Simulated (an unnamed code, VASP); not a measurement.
# The cost of calculations on Cs2TlN

The system is a crystal of composition Cs2TlN. A relaxation of cell and atoms at the r²SCAN+rVV10 level (8 atoms, 6×6×2 k mesh) finished in 82 s in the unnamed code, on 4 threads of an Arm Neoverse V1.

Starting cell: 8 atoms, space group P6_3/mmc, edges of 4.038, 4.038 and 18.570 Å, angles of 90°, 90° and 120°, 32.77 Å³ per atom. Relaxation of cell and atoms, run with the unnamed code. Further output: fields on a grid. Settings: plane waves to 500 eV with PAW; a 6×6×2 k mesh; no spin polarisation. r²SCAN+rVV10 took 82 s on 4 threads of an Arm Neoverse V1. Result: relaxed volume 33.51 Å³/atom, no gap.

The cell is the same as at the start above. Single point with forces, stress and fields on a grid, run with VASP 6.6.1. Settings: plane waves to 600 eV with PAW (Cs_sv, N, Tl_d); a 6×6×2 k mesh; no spin polarisation; PBEsol with 1 MPI rank on an AMD EPYC (Zen 5). Result: no gap, pressure 0.2 GPa, largest force 0.060 eV/Å.

The r²SCAN+rVV10 run was launched with `dft run input.yaml --threads 4 --pin off --max-ram 4608MiB --backend cpu --events-out ev --progress --plain --runs-dir out`.

Each time is the wall time of a single run on a shared host, where other jobs can slow it. The times of the unnamed code are those of a development build of December 2026. Results belong to these settings; their convergence is not shown here.
